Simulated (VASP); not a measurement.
# Timings for PrFeAsO: PBE, r²SCAN and more

The system is a crystal of composition PrFeAsO. A run at the r²SCAN+U level (8 atoms, 5×5×2 k mesh) needed 71 min in VASP, with 1 MPI rank on an Intel Xeon.

Cell: 8 atoms, space group P4/nmm, edges of 3.985, 3.985 and 8.595 Å, angles of 90°, 17.06 Å³ per atom. Single points with forces, stress and populations, run with VASP 6.6.1. Settings: plane waves to 600 eV with PAW (As, Fe, O, Pr); spin-polarised.
- PBE (4×4×2 mesh; also fields on a grid): 29 min with 1 MPI rank on an Intel Xeon Platinum 8375C (Ice Lake); no gap, pressure −2.8 GPa, largest force 0.020 eV/Å, net moment 6.87 μB
- PBEsol (7×7×3 mesh): 10 min with 1 MPI rank on an AMD EPYC (Zen 5); no gap, pressure −10.7 GPa, largest force 1.048 eV/Å, net moment 5.10 μB

No ratio is drawn from the two times, since the runs differ in hardware and settings.

Another cell: 8 atoms, space group P4/nmm, edges of 4.049, 4.049 and 8.732 Å, angles of 90°, 17.89 Å³ per atom. Single point with forces, stress, populations and fields on a grid, computed with VASP 6.6.1. Settings: plane waves to 800 eV with PAW (As, Fe, O, Pr); a 5×5×2 k mesh; spin-polarised. r²SCAN+U (U = 5 eV on Fe) took 71 min with 1 MPI rank on an Intel Xeon. Result: no gap, pressure 4.8 GPa, largest force 1.386 eV/Å.

The forces show that the atoms are well away from equilibrium. The time of r²SCAN+U includes a first step with PBE, which took 29 min.

Each step of the r²SCAN+U run was launched with `mpirun -np 1 vasp_std > vasp.out`.

Each time is the wall time of a single run on a shared host, where other jobs can slow it. Some runs may not have reached the lowest state. The results hold for the settings shown, and need not be converged.
